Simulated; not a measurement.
# The cost of calculations on CHBCl

CHBCl has 4 atoms, and is taken here with a charge of −1 and with spin multiplicity 1. A run at the CCSD(T)/def2-TZVPPD level (142 basis functions) finished in 13 s, on 2 threads of an Arm Neoverse V2. Every run below took under a minute.

Neighbour distances: C–Cl 1.66 Å, B–C 1.41 Å, Cl–H 1.39 Å. Single points, run with an electronic-structure code. Settings: def2-TZVPPD (142 functions). Each run used 2 threads of an Arm Neoverse V2.

| Method | Energy (hartree) | Correlation energy (hartree) | HOMO–LUMO gap (eV) | Wall time | Notes |
| --- | --- | --- | --- | --- | --- |
| PBE-D4 | −523.28833 | – | – | 1.7 s |  |
| r²SCAN-D4 | −523.48201 | – | – | 3.2 s |  |
| B3LYP-D4 | −523.57737 | – | – | 1.4 s |  |
| PBE0-D4 | −523.31378 | – | 2.25 | 1.6 s |  |
| ωB97M-V | −523.49347 | – | – | 5.5 s |  |
| CCSD(T) | −522.90250 | −0.53296 | – | 13 s | 7 frozen orbitals |

On like hardware and at like settings, r²SCAN-D4 took about 1.8 times as long as PBE-D4, ωB97M-V about 3.2 times and CCSD(T) about 7.3 times. The highest filled level lies above zero in at least one run, where the extra charge is then held only by the finite basis.

The CCSD(T) run was launched with `dft run in.yaml --threads 2 --pin off --events-out ev --progress --plain --max-ram 4352MiB`.

Times are wall-clock times, each measured once on a host shared with other jobs, which makes it rough. The program was a development build of December 2026, and later builds may differ in speed. Unless noted, its times include a search for a lower state from other starts. Results belong to these settings; their convergence is not shown here.
